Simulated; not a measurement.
# How long does ωB97M-V take for C6H19N3OZr?

C6H19N3OZr has 30 atoms, and is taken here as neutral and with spin multiplicity 1. A run at the ωB97M-V/def2-TZVPP level (632 basis functions) needed 6.7 s, on one NVIDIA H100 GPU and 4 threads of an AMD EPYC 7R13 (Zen 3). Every run below took under five minutes.

Neighbour distances at the start include: Zr–O 1.92 Å, Zr–N 2.04 Å, Zr–C 2.80 to 2.99 Å, C–N 1.45 to 1.46 Å. Geometry optimisation, run with an electronic-structure code. Settings: def2-TZVP (464 functions); core potential. PBE0-D4 took 93 s on one NVIDIA H100 GPU and 11 threads of an AMD EPYC 7R13 (Zen 3). Result: energy −526.37648 hartree, dipole 0.51 D.

Another geometry was used too. Neighbour distances include: Zr–O 1.92 Å, Zr–N 2.04 Å, Zr–C 2.81 to 2.98 Å, C–N 1.45 to 1.46 Å. Single point with forces, run with an electronic-structure code. Settings: def2-TZVPP (632 functions); core potential. ωB97M-V took 6.7 s on one NVIDIA H100 GPU and 4 threads of an AMD EPYC 7R13 (Zen 3). Result: energy −526.58646 hartree, dipole 1.27 D.

The PBE0-D4/def2-TZVP run was launched with `dft run in.yaml --threads 11 --pin off --events-out ev --progress --plain --max-ram 174080MiB --backend cuda --devices 0, --max-vram 75GiB`.

Times are wall-clock times, each measured once on a host shared with other jobs, which makes it rough. Other jobs may have used the GPU too. The times of the program are those of a development build of December 2026. Unless noted, its times include a search for a lower state from other starts. The results hold for the settings shown, and need not be converged.
